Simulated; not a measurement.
# The cost of calculations on C4H3FOS

C4H3FOS (SMILES Fc1cocc1S) has 10 atoms, and is taken here as neutral and with spin multiplicity 1. A run at the r²SCAN-D4/def2-SVP level (117 basis functions) needed 2.5 s, on 2 threads of an Arm Neoverse V1. Every run below took under ten seconds.

Neighbour distances include: C–S 1.75 Å, C–F 1.33 Å, C–O 1.34 Å, C–C 1.36 to 1.42 Å. Single points, computed with an electronic-structure code. Each one ran with 2 threads of an Arm Neoverse V1.

| Method | Basis | Energy (hartree) | Wall time | Notes |
| --- | --- | --- | --- | --- |
| r²SCAN-D4 | def2-SVP (117 functions) | −726.87647 | 2.5 s | no search from other starts |
| HF | STO-3G (42 functions) | −716.38192 | 0.22 s |  |

No cost ratio is given, since the runs differ in settings.

The r²SCAN-D4/def2-SVP run was launched with `dft run input.yaml --threads 2 --pin off --max-ram 4350MiB --events-out events.jsonl --progress --plain --runs-dir runs`.

Times are wall-clock times, each measured once on a host shared with other jobs, which makes it rough. The times of the program are those of a development build of December 2026. Unless noted, its times include a search for a lower state from other starts. Results belong to these settings; their convergence is not shown here.
